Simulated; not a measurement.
# What PBE and r²SCAN cost for LaGa6

The system is a crystal of composition LaGa6. A run at the r²SCAN level (14 atoms, 6×6×5 k mesh) took 52 s, on 1 thread of an AMD EPYC 9R45 (Zen 5). Every run below took under a minute.

Cell: 14 atoms, space group P4/nbm, edges of 6.061, 6.061 and 7.697 Å, angles of 90°, 20.19 Å³ per atom. Single points with forces and stress, run with an electronic-structure code. Settings: no spin polarisation.

| Method | Basis | k mesh | Gap (eV) | Pressure (GPa) | Largest force (eV/Å) | Wall time | Hardware | Notes |
| --- | --- | --- | --- | --- | --- | --- | --- | --- |
| PBE | PAW, 420 eV | 4×4×2 | none | 2.7 | 0.180 | 29 s | 1 thread, Arm Neoverse V1 |  |
| r²SCAN | PAW, 500 eV | 6×6×5 | none | 0.2 | 0.068 | 52 s | 1 thread, AMD EPYC 9R45 (Zen 5) | also populations and field gradients |

No cost ratio is given, since the runs differ in hardware and settings.

The r²SCAN run was launched with `dft run input.yaml --threads 1 --pin off --max-ram 2560MiB --backend cpu --events-out ev --progress --plain --runs-dir out`.

Times are wall-clock times, each measured once on a shared host, where other jobs can slow it. The times of the program are those of a development build of December 2026. The results hold for the settings shown, and need not be converged.
